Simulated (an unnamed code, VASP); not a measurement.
# Timings for RuSb2: PBEsol and r²SCAN

The system is a crystal of composition RuSb2. A relaxation of cell and atoms at the r²SCAN+rVV10 level (9 atoms, 6×4×4 k mesh) took 5.0 min in the unnamed code, on 4 threads of an Intel Xeon Platinum 8259CL (Cascade Lake).

Starting cell: 9 atoms, space group P-3, edges of 4.164, 7.103 and 7.102 Å, angles of 60°, 90° and 90°, 20.21 Å³ per atom. Relaxation of cell and atoms, computed with the unnamed code. Further output: fields on a grid. Settings: plane waves to 500 eV with PAW; a 6×4×4 k mesh; no spin polarisation. r²SCAN+rVV10 took 5.0 min on 4 threads of an Intel Xeon Platinum 8259CL (Cascade Lake). Result: relaxed volume 20.43 Å³/atom, no gap.

The cell is the same as at the start above. Single point with forces and stress, run with VASP 6.6.1. Settings: plane waves to 500 eV with PAW (Ru_pv, Sb); a 6×4×4 k mesh; no spin polarisation; PBEsol. Result: no gap, pressure 0.0 GPa, largest force 0.018 eV/Å.

The r²SCAN+rVV10 run was launched with `dft run input.yaml --threads 4 --pin off --max-ram 4608MiB --backend cpu --events-out ev --progress --plain --runs-dir out`.

Each time is the wall time of a single run on a shared host, where other jobs can slow it. The times of the unnamed code are those of a development build of December 2026. Results belong to these settings; their convergence is not shown here.
